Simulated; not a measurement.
# C2H5BF: results and run times by method

C2H5BF (SMILES [CH2][CH+][BH2-]F) has 9 atoms, and is taken here as neutral and with spin multiplicity 2. A run at the r²SCAN-D4/def2-SVP level (81 basis functions) took 1.8 s, on 2 threads of an Arm Neoverse V1.

Neighbour distances include: B–F 1.38 Å, C–C 1.32 Å, B–C 1.63 Å, C–H 1.08 Å. Single points, run with an electronic-structure code. Settings: unrestricted. Hardware for each run: 2 threads of an Arm Neoverse V1.
- r²SCAN-D4 (def2-SVP, 81 functions; no search from other starts): 1.8 s; energy −203.58115 hartree
- HF (STO-3G, 25 functions): 0.16 s; energy −200.00821 hartree

No cost ratio is given, since the runs differ in settings. ⟨S²⟩ of the unrestricted determinant reaches 0.92, against 0.75 for a pure spin state.

The r²SCAN-D4/def2-SVP run was launched with `dft run input.yaml --threads 2 --pin off --max-ram 4350MiB --events-out events.jsonl --progress --plain --runs-dir runs`.

Each time is the wall time of a single run on a shared host, where other jobs can slow it. The program was a development build of December 2026, and later builds may differ in speed. Unless noted, its times include a search for a lower state from other starts. The results hold for the settings shown, and need not be converged.
